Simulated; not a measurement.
# What LDA and CCSD(T) cost for NaLi

NaLi has 2 atoms, and is taken here with a charge of +1 and with spin multiplicity 2. A run at the CCSD(T)/def2-QZVPP level (92 basis functions) needed 7.4 s, on 1 thread of an Arm Neoverse N1. Every run below took under ten seconds.

No bond of normal length joins Li and Na, which come within 3.69 Å. Single points, computed with an electronic-structure code. Settings: unrestricted. Each run used 1 thread of an Arm Neoverse N1.
- LDA (def2-TZVPP): 0.84 s; energy −168.61215 hartree
- ωB97M-V (def2-TZVPP): 8.4 s; energy −169.56895 hartree
- B2PLYP (def2-TZVPP; 1 frozen orbital): 2.4 s; energy −169.52883 hartree
- CCSD(T) (def2-TZVPP; 1 frozen orbital): 2.0 s; energy −169.33843 hartree, correlation energy −0.20306 hartree
- CCSD(T) (def2-QZVPP, 92 functions; 1 frozen orbital): 7.4 s; energy −169.37243 hartree, correlation energy −0.22947 hartree

No ratio to LDA/def2-TZVPP is drawn for the higher levels, because of different settings or searches for a lower state.

The CCSD(T)/def2-QZVPP run was launched with `dft run input.yaml --threads 1 --pin off --max-ram 2560MiB --backend cpu --events-out ev --progress --plain --runs-dir out`.

Each time is the wall time of a single run on a shared host, where other jobs can slow it. The times of the program are those of a development build of December 2026. Unless noted, its times include a search for a lower state from other starts. Results belong to these settings; their convergence is not shown here.
